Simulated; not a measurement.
# What PBE and r²SCAN cost for K2VCuS4

The system is a periodic cell of composition K2VCuS4. A run at the r²SCAN level (16 atoms, 6×4×3 k mesh) needed 5.1 min, on 1 thread of an Intel Xeon Platinum 8375C (Ice Lake).

Cell: 16 atoms, edges of 5.429, 7.099 and 11.814 Å, angles of 85°, 76.7° and 67.5°, 25.59 Å³ per atom. Single points with forces, stress, populations and field gradients, computed with an electronic-structure code. Settings: a 6×4×3 k mesh; no spin polarisation.

| Method | Basis | Gap (eV) | Pressure (GPa) | Largest force (eV/Å) | Wall time | Hardware |
| --- | --- | --- | --- | --- | --- | --- |
| PBE | PAW, 420 eV | 1.20 | −0.6 | 1.277 | 4.5 min | 1 thread, Arm Neoverse V1 |
| r²SCAN | PAW, 500 eV | 1.38 | −1.9 | 1.359 | 5.1 min | 1 thread, Intel Xeon Platinum 8375C (Ice Lake) |

No cost ratio is given, since the runs differ in hardware and settings. The forces show that the atoms are well away from equilibrium.

The r²SCAN run was launched with `dft run input.yaml --threads 1 --pin off --max-ram 3072MiB --backend cpu --events-out ev --progress --plain --runs-dir out`.

Times are wall-clock times, each measured once on a shared host, where other jobs can slow it. The times of the program are those of a development build of December 2026. Gaps are read on the k mesh, which can miss the band edges. The results hold for the settings shown, and need not be converged.
